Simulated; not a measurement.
# The cost of calculations on Al48AsO70

The system is a supercell of composition Al48AsO70 with a charge of +2 per cell. A run at the HSE06 level (119 atoms, 1×1×1 shifted k mesh) needed 44 s, on one NVIDIA GB200 GPU and 8 threads of an Arm Neoverse V2. Every run below took under a minute.

Cell: 119 atoms, edges of 9.548, 9.548 and 13.014 Å, angles of 90°, 90° and 120°, 8.63 Å³ per atom. Single point with forces, populations and analysis of states, computed with an electronic-structure code. Settings: plane waves to 420 eV with PAW; a 1×1×1 shifted k mesh; spin-polarised; symmetry off. HSE06 took 44 s on one NVIDIA GB200 GPU and 8 threads of an Arm Neoverse V2. Result: gap 1.89 eV, largest force 0.336 eV/Å, net moment 1.00 μB.

Starting cell: 119 atoms, edges of 9.548, 9.548 and 13.014 Å, angles of 90°, 90° and 120°, 8.63 Å³ per atom. Its atoms' positions may differ from those above. Relaxation of the atoms, run with an electronic-structure code. Further output: populations. Settings: plane waves to 420 eV with PAW; a 1×1×1 shifted k mesh; spin-polarised; symmetry off. PBEsol took 23 s on one NVIDIA GB200 GPU and 8 threads of an Arm Neoverse V2. Result: gap 0.63 eV, net moment 1.00 μB.

The HSE06 run was launched with `dft run in.yaml --threads 8 --pin off --max-ram 118750MiB --runs-dir r --events-out ev --progress --plain --backend cuda --devices 0, --max-vram 170GiB`.

Each time is the wall time of a single run on a host shared with other jobs, which makes it rough. Other jobs may have used the GPU too. The program was a development build of December 2026, and later builds may differ in speed. With spin, its times can include a search for a lower state. Gaps lie between the cell's highest filled and lowest empty level on the k mesh. The 1×1×1 mesh is coarse, and a denser one would cost more. The results hold for the settings shown, and need not be converged.
